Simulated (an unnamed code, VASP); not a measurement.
Timings for BaTe: PBE, G₀W₀@PBE and more

The system is a crystal of composition BaTe. A run at the G₀W₀@PBE level (2 atoms, 4×4×4 k mesh) took 53 s in the unnamed code, on one NVIDIA H100 GPU and 2 threads of an AMD EPYC 7R13 (Zen 3).

Cell: 2 atoms, space group F-43m, edges of 5.535 Å, angles of 60°, 59.97 Å³ per atom. Single points, run with the unnamed code. Settings: a 4×4×4 k mesh; no spin polarisation.

Method     Basis        Gap (eV)  Pressure (GPa)  Wall time  Hardware                                            Notes
PBE        PAW, 420 eV  2.57      0.0             1.6 s      4 threads, Arm Neoverse N1                          also forces, stress and fields on a grid
r²SCAN     PAW, 500 eV  2.94      0.0             3.7 s      4 threads, Arm Neoverse N1                          also forces, stress and fields on a grid
HF         PAW, 420 eV  8.30      2.3             2.1 min    2 threads, Arm Neoverse N1                          also forces, stress, bands on a path and fields on a grid
HSE06      PAW, 420 eV  3.31      −0.1            27 s       4 threads, Arm Neoverse N1                          also forces, stress and fields on a grid
PBE0       PAW, 420 eV  3.98      −0.1            1.8 min    2 threads, Arm Neoverse N1                          also forces, stress and bands on a path
G₀W₀@LDA   PAW, 420 eV  3.61      –               2.3 min    2 threads, Intel Xeon 6975P-C (Granite Rapids)      451 empty bands; screening to 140 eV; contour deformation
G₀W₀@PBE   PAW, 420 eV  3.80      –               53 s       1 × NVIDIA H100 + 2 threads, AMD EPYC 7R13 (Zen 3)  1275 empty bands; screening to 260 eV; contour deformation
G₀W₀@PBE0  PAW, 420 eV  4.41      –               37 s       1 × NVIDIA H100 + 2 threads, AMD EPYC 7R13 (Zen 3)  657 empty bands; screening to 180 eV; contour deformation

On like hardware and at like settings, HSE06 took about 17 times as long as PBE. No ratio to PBE is drawn for the other higher levels, since the runs differ in hardware or settings. From PBE to HSE06 the gap goes from 2.57 to 3.31 eV. The 3.61 eV of G₀W₀@LDA is a quasiparticle gap; its starting point has 2.28 eV.

The starting cell is the same as above. Relaxations of cell and atoms, computed with VASP 6.6.1. Settings: plane waves to 600 eV with PAW (Ba_sv, Te); a 6×6×6 k mesh; no spin polarisation. Hardware for each run: 1 MPI rank on an Intel Xeon 6975P-C (Granite Rapids).

Method  Relaxed volume (Å³/atom)  Gap (eV)
LDA     56.02                     2.40
r²SCAN  60.49                     2.94

The cell relaxes to 60.49 Å³ per atom with r²SCAN, against 56.02 with LDA.

The starting cell is the same as at the start above. Relaxations of cell and atoms, run with the unnamed code. Settings: plane waves to 420 eV with PAW; no spin polarisation. Each run used 2 threads of an Arm Neoverse N1.

Method  k mesh  Relaxed volume (Å³/atom)  Gap (eV)  Wall time
PBEsol  6×6×6   57.19                     2.51      11 s
HSE06   4×4×4   59.67                     3.32      1.9 min

No cost ratio is given, since the runs differ in settings.

The HSE06 (relaxation) run was launched with:
    dft run input.yaml --threads 2 --pin off --max-ram 2211MiB --backend cpu --events-out ev --progress --plain --runs-dir out

Each time is the wall time of a single run on a host shared with other jobs, which makes it rough. Other jobs may have used the GPU too. The unnamed code was a development build of December 2026, and later builds may differ in speed. Gaps are read on the k mesh, which can miss the band edges. Results belong to these settings; their convergence is not shown here.
